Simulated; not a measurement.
# Timings for GeAsH3: PBE, CCSDT(Q) and more

GeAsH3 has 5 atoms, and is taken here as neutral and with spin multiplicity 5, which need not be its ground state. A run at the CCSDT(Q)/cc-pVTZ level (128 basis functions) finished in 52 s, on one NVIDIA H100 GPU and 2 threads of an AMD EPYC 7R13 (Zen 3). Every run below took under a minute.

Neighbour distances: Ge–As 2.42 Å, As–H 1.53 Å, Ge–H 1.55 Å. Single points, computed with an electronic-structure code.

| Method | Basis | Energy (hartree) | Correlation energy (hartree) | Dipole (D) | Wall time | Hardware | Notes |
| --- | --- | --- | --- | --- | --- | --- | --- |
| PBE | cc-pVTZ (128 functions) | −4313.84487 | – | – | 6.5 s | 1 × NVIDIA H100 + 2 threads, AMD EPYC 7R13 (Zen 3) | unrestricted |
| B97M-V | cc-pVTZ (128 functions) | −4313.68957 | – | – | 9.5 s | 1 × NVIDIA H100 + 2 threads, AMD EPYC 7R13 (Zen 3) | unrestricted |
| r²SCAN | cc-pVTZ (128 functions) | −4314.48315 | – | 1.23 | 6.0 s | 1 × NVIDIA H100 + 2 threads, AMD EPYC 7R13 (Zen 3) | unrestricted; also forces |
| HF | cc-pVTZ (128 functions) | −4311.16976 | – | – | 12 s | 1 thread, AMD EPYC 7R13 (Zen 3) | unrestricted |
| B3LYP | cc-pVTZ (128 functions) | −4314.58918 | – | – | 4.2 s | 1 × NVIDIA H100 + 2 threads, AMD EPYC 7R13 (Zen 3) | unrestricted |
| PBE0 | cc-pVTZ (128 functions) | −4313.96514 | – | 1.23 | 6.5 s | 1 × NVIDIA H100 + 2 threads, AMD EPYC 7R13 (Zen 3) | unrestricted; also forces |
| ωB97M-V | cc-pVTZ (128 functions) | −4314.24344 | – | 1.26 | 4.9 s | 1 × NVIDIA H100 + 2 threads, AMD EPYC 7R13 (Zen 3) | unrestricted; also forces |
| B2PLYP | cc-pVTZ (128 functions) | −4313.66241 | – | – | 3.6 s | 1 × NVIDIA H100 + 2 threads, AMD EPYC 7R13 (Zen 3) | 28 frozen orbitals; unrestricted |
| MP2 | cc-pVDZ (69 functions) | −4311.18011 | −0.15996 | – | 4.7 s | 1 thread, Arm Neoverse V2 | 28 frozen orbitals; unrestricted |
| RPA@PBE | cc-pVTZ (128 functions) | −4311.55684 | −0.43645 | – | 8.0 s | 1 × NVIDIA H100 + 2 threads, AMD EPYC 7R13 (Zen 3) | 28 frozen orbitals; unrestricted |
| SC-NEVPT2(6,6) | cc-pVDZ (69 functions) | −4311.17895 | – | – | 10 s | 1 thread, Arm Neoverse V2 | frozen core; restricted open-shell |
| CCSD(T) | cc-pVTZ (128 functions) | −4311.42148 | −0.25172 | – | 15 s | 1 × NVIDIA H100 + 2 threads, AMD EPYC 7R13 (Zen 3) | 28 frozen orbitals; unrestricted; also forces |
| CCSDT(Q) | cc-pVTZ (128 functions) | −4311.42356 | −0.25380 | – | 52 s | 1 × NVIDIA H100 + 2 threads, AMD EPYC 7R13 (Zen 3) | 28 frozen orbitals; unrestricted |

No ratio to PBE/cc-pVTZ is drawn for the higher levels, because of different hardware or settings or searches for a lower state. CCSDT(Q)/cc-pVTZ lies 2.08 millihartree below CCSD(T)/cc-pVTZ.

The CCSDT(Q)/cc-pVTZ run was launched with `dft run in.yaml --threads 2 --pin off --events-out ev --progress --plain --max-ram 24576MiB --backend cuda --devices 0, --max-vram 18GiB`.

Each time is the wall time of a single run on a shared host, where other jobs can slow it. Other jobs may have used the GPU too. The program was a development build of December 2026, and later builds may differ in speed. Unless noted, its times include a search for a lower state from other starts. Results belong to these settings; their convergence is not shown here.
